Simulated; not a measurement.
# How long does r²SCAN take for CoGe?

The system is a crystal of composition CoGe. A relaxation of cell and atoms at the r²SCAN level (2 atoms, 18×18×18 k mesh) needed 22 min, on 1 thread of an Arm Neoverse V2.

Starting cell: 2 atoms, space group R-3m, edges of 4.576 Å, angles of 33.6°, 13.04 Å³ per atom. Relaxations of cell and atoms, run with an electronic-structure code. Further output: populations. Settings: an 18×18×18 k mesh; spin-polarised.

| Method | Basis | Relaxed volume (Å³/atom) | Gap (eV) | Net moment (μB) | Wall time | Hardware | Notes |
| --- | --- | --- | --- | --- | --- | --- | --- |
| PBE | PAW, 420 eV | 12.82 | none | 0.25 | 12 min | 1 thread, Arm Neoverse V1 | also fields on a grid |
| PBEsol | PAW, 420 eV | 12.27 | none | 0.18 | 4.6 min | 1 thread, Intel Xeon 6975P-C (Granite Rapids) |  |
| r²SCAN | PAW, 500 eV | 12.52 | none | 0.78 | 22 min | 1 thread, Arm Neoverse V2 | also fields on a grid |

No ratio to PBE is drawn for r²SCAN, since the runs differ in hardware and settings.

The r²SCAN run was launched with `dft run input.yaml --threads 1 --pin off --max-ram 2560MiB --backend cpu --events-out ev --progress --plain --runs-dir out`.

Each time is the wall time of a single run on a host shared with other jobs, which makes it rough. The program was a development build of December 2026, and later builds may differ in speed. With spin, its times can include a search for a lower state. Some runs may not have reached the lowest state. The results hold for the settings shown, and need not be converged.
